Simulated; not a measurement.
# C2H7BeS at 2 levels of theory: results, times and hardware

C2H7BeS has 11 atoms, and is taken here with a charge of +1 and with spin multiplicity 1. A run at the r²SCAN-D4/def2-SVP level (90 basis functions) finished in 2.4 s, on 2 threads of an Intel Xeon at 2.5 GHz (Skylake/Cascade Lake).

Neighbour distances include: C–S 1.84 Å, Be–S 2.10 Å, C–C 1.51 Å, Be–C 2.01 Å. Single points, computed with an electronic-structure code. Each one ran with 2 threads of an Intel Xeon at 2.5 GHz (Skylake/Cascade Lake).

| Method | Basis | Energy (hartree) | Wall time | Notes |
| --- | --- | --- | --- | --- |
| r²SCAN-D4 | def2-SVP (90 functions) | −492.78871 | 2.4 s | no search from other starts |
| HF | STO-3G (31 functions) | −486.31886 | 0.35 s |  |

No ratio is drawn from the two times, since the runs differ in settings.

The r²SCAN-D4/def2-SVP run was launched with `dft run input.yaml --threads 2 --pin off --max-ram 4350MiB --events-out events.jsonl --progress --plain --runs-dir runs`.

Each time is the wall time of a single run on a shared host, where other jobs can slow it. The times of the program are those of a development build of December 2026. Unless noted, its times include a search for a lower state from other starts. Results belong to these settings; their convergence is not shown here.
